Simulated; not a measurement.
# The cost of calculations on In64P63Cl

The system is a supercell of composition In64P63Cl with a charge of +1 per cell. A run at the HSE06 level (128 atoms, 1×1×1 shifted k mesh) took 5.4 min, on one NVIDIA H100 GPU and 4 threads of an AMD EPYC 7R13 (Zen 3), building on an earlier run. Every run below took under ten minutes.

Cell: 128 atoms, edges of 16.711 Å, angles of 60°, 25.78 Å³ per atom. Single points with forces, computed with an electronic-structure code. Settings: spin-polarised; total moment held. Each one ran with one NVIDIA H100 GPU and 4 threads of an AMD EPYC 7R13 (Zen 3).

| Method | Basis | k mesh | Gap (eV) | Largest force (eV/Å) | Net moment (μB) | Wall time | Notes |
| --- | --- | --- | --- | --- | --- | --- | --- |
| PBE | PAW (an earlier set), 420 eV | 2×2×2 shifted | none | 0.099 | 1.00 | 1.9 min | started from an earlier run; also populations, field gradients and analysis of states |
| r²SCAN | PAW (an earlier set), 500 eV | 2×2×2 shifted | none | 0.082 | 1.00 | 77 s |  |
| HSE06 | PAW (an earlier set), 420 eV | 1×1×1 shifted | – | 0.060 | – | 5.4 min | started from an earlier run; also populations, field gradients and analysis of states |

No ratio to PBE is drawn for r²SCAN or HSE06, since the runs differ in settings. At one k point in this cell, the results of HSE06 may be off.

Each time is the wall time of a single run on a shared host, where other jobs can slow it. Other jobs may have used the GPU too. The times of the program are those of a development build of December 2026. With spin, its times can include a search for a lower state. Results belong to these settings; their convergence is not shown here.
